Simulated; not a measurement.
# LaCuGe2: results and run times by method

The system is a crystal of composition LaCuGe2. A relaxation of cell and atoms at the r²SCAN level (8 atoms, 8×8×8 k mesh) took 2.3 min, on 8 threads of an Arm Neoverse V2. Every run below took under five minutes.

Starting cell: 8 atoms, space group Cmcm, edges of 8.934, 8.934 and 4.245 Å, angles of 90°, 90° and 151.4°, 20.28 Å³ per atom. Relaxations of cell and atoms, run with an electronic-structure code. Settings: an 8×8×8 k mesh; no spin polarisation.

| Method | Basis | Relaxed volume (Å³/atom) | Gap (eV) | Wall time | Hardware | Notes |
| --- | --- | --- | --- | --- | --- | --- |
| PBE | PAW, 420 eV | 20.46 | none | 25 s | 8 threads, AMD EPYC 9R45 (Zen 5) |  |
| PBEsol | PAW, 420 eV | 19.48 | none | 66 s | 8 threads, Arm Neoverse V2 |  |
| r²SCAN | PAW, 500 eV | 20.12 | none | 2.3 min | 8 threads, Arm Neoverse V2 | also fields on a grid |

No ratio to PBE is drawn for r²SCAN, since the runs differ in hardware and settings.

The r²SCAN run was launched with `dft run input.yaml --threads 8 --pin off --max-ram 14336MiB --backend cpu --events-out ev --progress --plain --runs-dir out`.

Each time is the wall time of a single run on a host shared with other jobs, which makes it rough. The program was a development build of December 2026, and later builds may differ in speed. The results hold for the settings shown, and need not be converged.
